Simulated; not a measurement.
# Timings for LiSi15O32: PBE, HSE06 and more

The system is a supercell of composition LiSi15O32 with a charge of −1 per cell. A run at the HSE06 level (48 atoms, 1×1×1 k mesh) took 70 s, on 8 threads of an Arm Neoverse V2, building on an earlier run. Every run below took under five minutes.

Cell: 48 atoms, edges of 10.098 Å, angles of 119.6°, 119.6° and 90.7°, 15.27 Å³ per atom. Single points with forces, run with an electronic-structure code. Settings: a 1×1×1 k mesh; spin-polarised; total moment held. Each one ran with 8 threads of an Arm Neoverse V2.

| Method | Basis | Gap (eV) | Largest force (eV/Å) | Net moment (μB) | Wall time | Notes |
| --- | --- | --- | --- | --- | --- | --- |
| PBE | PAW (an earlier set), 420 eV | 0.36 | 0.019 | 2.00 | 2.1 s | started from an earlier run |
| r²SCAN | PAW (an earlier set), 500 eV | 0.50 | 0.433 | 2.00 | 15 s |  |
| HSE06 | PAW (an earlier set), 420 eV | 1.08 | 0.626 | 2.00 | 70 s | started from an earlier run; also populations, field gradients and analysis of states |

No ratio to PBE is drawn for r²SCAN or HSE06, since the runs differ in settings. The gap is 0.72 eV wider with HSE06 than with PBE.

The HSE06 run was launched with `dft run input.yaml --threads 8 --pin off --max-ram 18841MiB --backend cpu --events-out ev --progress --plain --runs-dir out`.

Each time is the wall time of a single run on a host shared with other jobs, which makes it rough. The program was a development build of December 2026, and later builds may differ in speed. With spin, its times can include a search for a lower state. Gaps lie between the cell's highest filled and lowest empty level on the k mesh. The 1×1×1 mesh is coarse, and a denser one would cost more. Results belong to these settings; their convergence is not shown here.
